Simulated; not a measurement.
# CBClF2 at 2 levels of theory: results, times and hardware

CBClF2 has 5 atoms, and is taken here as neutral and with spin multiplicity 1. A run at the r²SCAN-D4/def2-SVP level (74 basis functions) took 0.48 s, on 2 threads of an Intel Xeon 6975P-C (Granite Rapids). Every run below took under ten seconds.

Neighbour distances: C–Cl 1.66 Å, C–F 1.33 Å, B–F 1.24 Å. No bond of normal length joins CClF and BF, which come within 3.03 Å. Single points, computed with an electronic-structure code. Each one ran with 2 threads of an Intel Xeon 6975P-C (Granite Rapids).

| Method | Basis | Energy (hartree) | HOMO–LUMO gap (eV) | Wall time | Notes |
| --- | --- | --- | --- | --- | --- |
| r²SCAN-D4 | def2-SVP (74 functions) | −722.18747 | 2.68 | 0.48 s | no search from other starts |
| HF | STO-3G (29 functions) | −712.25774 | – | 0.08 s |  |

No cost ratio is given, since the runs differ in settings.

The r²SCAN-D4/def2-SVP run was launched with `dft run input.yaml --threads 2 --pin off --max-ram 4350MiB --events-out events.jsonl --progress --plain --runs-dir runs`.

Each time is the wall time of a single run on a host shared with other jobs, which makes it rough. The program was a development build of December 2026, and later builds may differ in speed. Unless noted, its times include a search for a lower state from other starts. Results belong to these settings; their convergence is not shown here.
